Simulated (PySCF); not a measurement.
# C4H8FNSi2 at 2 levels of theory: results, times and hardware

C4H8FNSi2 (SMILES N#CC1[SiH2][SiH2]CC1F) has 16 atoms, and is taken here as neutral and with spin multiplicity 1. An NMR calculation at the PBE0/pcSseg-1 level (190 basis functions) needed 57 s in PySCF, on 1 thread of an Intel Xeon Platinum 8488C (Sapphire Rapids). Every run below took under a minute.

Neighbour distances include: Si–Si 2.32 Å, Si–C 1.92 to 1.95 Å, C–F 1.39 Å, C–N 1.14 Å. NMR calculation with field gradients and fields on a grid, run with PySCF 2.14.0 (with in-house routines). Settings: pcSseg-1 (190 functions); density fitting. PBE0 took 57 s on 1 thread of an Intel Xeon Platinum 8488C (Sapphire Rapids). Result: mean C shielding 120.2 ppm, mean H shielding 28.38 ppm, HOMO–LUMO gap 7.75 eV.

Another geometry was used too. Neighbour distances include: Si–Si 2.34 Å, Si–C 1.91 to 1.94 Å, C–F 1.38 Å, C–N 1.16 Å. TDDFT calculation with polarisability, computed with PySCF 2.14.0 (with in-house routines). Settings: def2-SVPD (235 functions); density fitting; continuum solvent, dimethylsulfoxide. ωB97X-D (6 singlets) took 38 s on 1 thread of an Intel Xeon 6975P-C (Granite Rapids). Result: lowest singlet excitation 6.74 eV, HOMO–LUMO gap 11.15 eV.

Times are wall-clock times, each measured once on a shared host, where other jobs can slow it. The results hold for the settings shown, and need not be converged.
